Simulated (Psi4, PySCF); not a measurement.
The cost of calculations on CH4ClSi

CH4ClSi (SMILES [SiH2]CCl) has 7 atoms, and is taken here as neutral and with spin multiplicity 4, which need not be its ground state.

Neighbour distances: C–Cl 1.79 Å, Si–C 1.91 Å, Si–H 1.45 to 1.46 Å, C–H 1.09 Å. Single points with forces, computed with Psi4 1.11. Settings: unrestricted. Each one ran with 1 thread of an Intel Xeon Platinum 8375C (Ice Lake).

Method  Basis                      Energy (hartree)  Dipole (D)  Wall time  Notes
HF      3-21G (43 functions)       −784.38269        0.36        2.4 s
B3LYP   6-31G* (61 functions)      −789.91800        1.04        29 s       Cartesian functions
HSE06   6-311+G** (106 functions)  −789.66525        0.73        1.9 min

No ratio to HF/3-21G is drawn for B3LYP/6-31G* or HSE06/6-311+G**, since the runs differ in settings.

The geometry is the same as above. Single point, run with PySCF 2.14.0. Settings: cc-pVTZ (154 functions); unrestricted; density fitting with aug-cc-pvtz-jkfit; B2GP-PLYP (11 frozen orbitals). Result: energy −789.57254 hartree.

The B2GP-PLYP/cc-pVTZ run was launched with:
    OMP_NUM_THREADS=1 python run.py

Each time is the wall time of a single run on a host shared with other jobs, which makes it rough. Results belong to these settings; their convergence is not shown here.
